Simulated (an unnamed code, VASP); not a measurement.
In7GaP8: results and run times by method

The system is a periodic cell of composition In7GaP8. A run at the r²SCAN level (64 atoms, 1×1×1 shifted k mesh) needed 11 s in the unnamed code, on one NVIDIA H100 GPU and 4 threads of an AMD EPYC 7R13 (Zen 3).

Cell: 64 atoms, edges of 11.645 Å, angles of 90°, 24.68 Å³ per atom. Single point with forces, populations and analysis of states, computed with the unnamed code. Settings: plane waves to 500 eV with PAW; a 1×1×1 shifted k mesh; no spin polarisation; symmetry off. r²SCAN took 11 s on one NVIDIA H100 GPU and 4 threads of an AMD EPYC 7R13 (Zen 3). Result: gap 2.06 eV, largest force 0.051 eV/Å.

The cell is the same as above. Single point with forces and stress, computed with VASP 6.6.1. Settings: plane waves to 500 eV with PAW (Ga_d, In_d, P); a 1×1×1 shifted k mesh; no spin polarisation; symmetry off. PBEsol result: gap 1.60 eV, pressure 0.0 GPa, largest force 0.017 eV/Å.

The r²SCAN run was launched with:
    dft run in.yaml --threads 4 --pin off --max-ram 42750MiB --runs-dir r --events-out ev --progress --plain --backend cuda --devices 0, --max-vram 37GiB

Each time is the wall time of a single run on a shared host, where other jobs can slow it. Other jobs may have used the GPU too. The unnamed code was a development build of December 2026, and later builds may differ in speed. Gaps are read on the k mesh, which can miss the band edges. Results belong to these settings; their convergence is not shown here.
